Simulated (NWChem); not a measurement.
# Timings for C3H5O: HF and B3LYP

C3H5O (SMILES C=C[CH]O) has 9 atoms, and is taken here as neutral and with spin multiplicity 2. A run at the B3LYP/6-31G* level (70 basis functions) finished in 65 s in NWChem, on 1 thread of an Intel Xeon Platinum 8488C (Sapphire Rapids).

Neighbour distances: C–O 1.36 Å, C–C 1.37 to 1.38 Å, O–H 0.96 Å, C–H 1.07 to 1.08 Å. Single points with forces, computed with NWChem 7.3.0. Settings: unrestricted. Each one ran with 1 thread of an Intel Xeon Platinum 8488C (Sapphire Rapids).

| Method | Basis | Energy (hartree) | Dipole (D) | Wall time | Notes |
| --- | --- | --- | --- | --- | --- |
| HF | 3-21G (46 functions) | −190.25804 | 2.14 | 3.0 s |  |
| B3LYP | 6-31G* (70 functions) | −192.47563 | 2.19 | 65 s | Cartesian functions |

No cost ratio is given, since the runs differ in settings. ⟨S²⟩ of the unrestricted determinant reaches 0.95, against 0.75 for a pure spin state.

The B3LYP/6-31G* run was launched with `python run.py`.

Times are wall-clock times, each measured once on a host shared with other jobs, which makes it rough. Results belong to these settings; their convergence is not shown here.
